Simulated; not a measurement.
How long does HSE06 take for Li15CaNb16O48?

The system is a supercell of composition Li15CaNb16O48 with a charge of +1 per cell. A run at the HSE06 level (80 atoms, 1×1×1 k mesh) needed 41 s, on 8 threads of an AMD EPYC 9R45 (Zen 5), building on an earlier run. Every run below took under a minute.

Cell: 80 atoms, edges of 11.101 Å, angles of 55.7°, 10.90 Å³ per atom. Single points with forces, computed with an electronic-structure code. Settings: a 1×1×1 k mesh; no spin polarisation. Hardware for each run: 8 threads of an AMD EPYC 9R45 (Zen 5).

Method  Basis                         Gap (eV)  Largest force (eV/Å)  Wall time  Notes
PBE     PAW (an earlier set), 420 eV  3.66      0.023                 1.6 s      started from an earlier run
r²SCAN  PAW (an earlier set), 500 eV  4.07      0.149                 5.6 s
HSE06   PAW (an earlier set), 420 eV  5.12      0.483                 41 s       started from an earlier run; also populations and analysis of states

No ratio to PBE is drawn for r²SCAN or HSE06, since the runs differ in settings. From PBE to HSE06 the gap goes from 3.66 to 5.12 eV.

The HSE06 run was launched with:
    dft run input.yaml --threads 8 --pin off --max-ram 19783MiB --backend cpu --events-out ev --progress --plain --runs-dir out

Each time is the wall time of a single run on a host shared with other jobs, which makes it rough. The program was a development build of December 2026, and later builds may differ in speed. Gaps lie between the cell's highest filled and lowest empty level on the k mesh. The 1×1×1 mesh is coarse, and a denser one would cost more. Results belong to these settings; their convergence is not shown here.
